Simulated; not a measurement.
# Ag2Cl2 at 6 levels of theory: results, times and hardware

Ag2Cl2 has 4 atoms, and is taken here with a charge of +1 and with spin multiplicity 2. A run at the CCSD(T)/def2-SVP level (98 basis functions) needed 70 s, on 4 threads of an Arm Neoverse N1, building on an earlier run. Every run below took under five minutes.

Neighbour distances: Ag–Cl 2.31 to 2.42 Å. Single points, computed with an electronic-structure code. Settings: unrestricted; no search from other starts; core potential; started from an earlier run. Each one ran with 4 threads of an Arm Neoverse N1.

| Method | Basis | Energy (hartree) | Correlation energy (hartree) | Wall time | Notes |
| --- | --- | --- | --- | --- | --- |
| BLYP-D4 | def2-TZVP (154 functions) | −1214.13368 | – | 11 s |  |
| PBE-D4 | def2-TZVP (154 functions) | −1213.84297 | – | 11 s | also forces |
| r²SCAN-D4 | def2-TZVP (154 functions) | −1214.22708 | – | 25 s |  |
| PBE0-D4 | def2-TZVP (154 functions) | −1213.87523 | – | 16 s |  |
| ωB97M-V | def2-TZVP (154 functions) | −1214.00895 | – | 61 s |  |
| CCSD(T) | def2-SVP (98 functions) | −1211.64075 | −0.92012 | 70 s | 10 frozen orbitals |

No ratio to PBE-D4/def2-TZVP is drawn for the higher levels, since the runs differ in settings.

The CCSD(T)/def2-SVP run was launched with `dft run in.yaml --threads 4 --pin off --events-out ev --progress --plain --max-ram 3916MiB`.

Each time is the wall time of a single run on a host shared with other jobs, which makes it rough. The times of the program are those of a development build of December 2026. Results belong to these settings; their convergence is not shown here.
